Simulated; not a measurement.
# What LDA and CCSD(T) cost for C9H17NTi

C9H17NTi has 28 atoms, and is taken here as neutral and with spin multiplicity 1. A run at the CCSD(T)/def2-TZVPP level (612 basis functions) needed 1.7 min, on one NVIDIA H100 GPU and 11 threads of an AMD EPYC 7R13 (Zen 3). Every run below took under five minutes.

Neighbour distances include: Ti–N 1.89 Å, Ti–C 2.10 to 2.93 Å, C–N 1.44 Å, C–C 1.40 to 1.41 Å. Single points, run with an electronic-structure code. Each one ran with one NVIDIA H100 GPU and 11 threads of an AMD EPYC 7R13 (Zen 3).

| Method | Basis | Energy (hartree) | Correlation energy (hartree) | HOMO–LUMO gap (eV) | Dipole (D) | Wall time | Notes |
| --- | --- | --- | --- | --- | --- | --- | --- |
| LDA | def2-TZVPP (612 functions) | −1251.81147 | – | 2.79 | – | 15 s |  |
| revPBE-D4 | def2-TZVPP (612 functions) | −1257.45123 | – | 2.93 | – | 4.4 s |  |
| B97M-V | def2-TZVPP (612 functions) | −1257.39510 | – | 3.32 | – | 6.0 s |  |
| r²SCAN-D4 | def2-TZVPP (612 functions) | −1257.33331 | – | 3.23 | 1.69 | 4.4 s | also forces |
| HSE06-D4 | def2-TZVPP (612 functions) | −1256.87386 | – | 4.33 | – | 5.5 s |  |
| PBE0-D4 | def2-TZVPP (612 functions) | −1256.90833 | – | 5.10 | – | 8.0 s |  |
| ωB97X-V | def2-TZVPP (612 functions) | −1257.34399 | – | 9.55 | – | 6.5 s |  |
| PBE-QIDH | def2-TZVPP (612 functions) | −1256.71905 | – | – | – | 4.8 s | 15 frozen orbitals |
| MP2 | def2-QZVPP (1173 functions) | −1256.08604 | −2.35997 | – | – | 9.5 s | 15 frozen orbitals |
| RPA@PBE | def2-TZVPP (612 functions) | −1257.09173 | −3.54926 | – | – | 6.5 s | 15 frozen orbitals |
| CCSD(T) | def2-TZVPP (612 functions) | −1256.07914 | −2.38623 | – | – | 1.7 min | 15 frozen orbitals |

No ratio to LDA/def2-TZVPP is drawn for the higher levels, because of different settings or a GPU on a shared host.

The CCSD(T)/def2-TZVPP run was launched with `dft run in.yaml --threads 11 --pin off --events-out ev --progress --plain --max-ram 174080MiB --backend cuda --devices 0, --max-vram 75GiB`.

Times are wall-clock times, each measured once on a shared host, where other jobs can slow it. The times of the program are those of a development build of December 2026. Unless noted, its times include a search for a lower state from other starts. Results belong to these settings; their convergence is not shown here.
